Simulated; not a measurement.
# Timings for GaNH2OF2: r²SCAN, CCSD(T) and more

GaNH2OF2 (SMILES [F][Ga-]1([F])[NH2+][O]1) has 7 atoms, and is taken here as neutral and with spin multiplicity 1. A run at the CCSD(T)/def2-SVP level (98 basis functions) finished in 43 s, on 1 thread of an AMD EPYC (Zen 3). Every run below took under a minute.

Neighbour distances include: Ga–F 1.74 Å, Ga–O 1.83 Å, Ga–N 2.04 Å, N–O 1.45 Å. Single points, computed with an electronic-structure code. Hardware for each run: 1 thread of an AMD EPYC (Zen 3).

| Method | Basis | Energy (hartree) | Correlation energy (hartree) | HOMO–LUMO gap (eV) | Dipole (D) | Wall time | Notes |
| --- | --- | --- | --- | --- | --- | --- | --- |
| PBE0 | def2-TZVPD (229 functions) | −2255.33833 | – | 7.14 | 3.80 | 34 s | also forces |
| MP2 | def2-TZVPP (200 functions) | −2253.97675 | −1.17409 | – | – | 19 s | 13 frozen orbitals |
| CCSD(T) | def2-SVP (98 functions) | −2253.09892 | −0.96583 | – | – | 43 s | 13 frozen orbitals |

No ratio to PBE0/def2-TZVPD is drawn for MP2/def2-TZVPP or CCSD(T)/def2-SVP, since the runs differ in settings.

Another geometry was used too. Neighbour distances include: Ga–F 1.72 to 1.73 Å, Ga–O 1.77 Å, Ga–N 2.08 Å, N–O 1.50 Å. Single point, run with an electronic-structure code. Settings: def2-SVP (98 functions); no search from other starts. r²SCAN-D4 took 7.2 s on 1 thread of an AMD EPYC (Zen 3). Result: energy −2255.10314 hartree.

The CCSD(T)/def2-SVP run was launched with `dft run input.yaml --threads 1 --pin off --max-ram 2610MiB --events-out events.jsonl --progress --plain --runs-dir runs`.

Times are wall-clock times, each measured once on a shared host, where other jobs can slow it. The times of the program are those of a development build of December 2026. Unless noted, its times include a search for a lower state from other starts. The results hold for the settings shown, and need not be converged.
